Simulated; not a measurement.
# How long does CCSD(T) take for BSiOCl?

BSiOCl has 4 atoms, and is taken here as neutral and with spin multiplicity 1. A run at the CCSD(T)/def2-TZVPP level (146 basis functions) needed 6.0 s, on 2 threads of an Arm Neoverse V2.

Neighbour distances: Si–O 1.74 Å, B–Cl 1.73 Å, B–Si 1.92 Å, B–O 1.36 Å. Single points, run with an electronic-structure code. Settings: def2-TZVPP (146 functions). Each run used 2 threads of an Arm Neoverse V2.
- PBE-D4: 1.1 s; energy −849.42261 hartree
- r²SCAN-D4: 2.7 s; energy −849.75468 hartree
- B3LYP-D4: 1.7 s; energy −849.90773 hartree
- PBE0-D4: 1.6 s; energy −849.48116 hartree, HOMO–LUMO gap 3.70 eV
- ωB97M-V: 5.5 s; energy −849.80726 hartree
- CCSD(T) (12 frozen orbitals): 6.0 s; energy −848.73669 hartree, correlation energy −0.66004 hartree

On like hardware and at like settings, r²SCAN-D4 took about 2.5 times as long as PBE-D4, ωB97M-V about 5.2 times and CCSD(T) about 5.7 times.

The CCSD(T) run was launched with `dft run in.yaml --threads 2 --pin off --events-out ev --progress --plain --max-ram 4352MiB`.

Times are wall-clock times, each measured once on a shared host, where other jobs can slow it. The times of the program are those of a development build of December 2026. Unless noted, its times include a search for a lower state from other starts. Results belong to these settings; their convergence is not shown here.
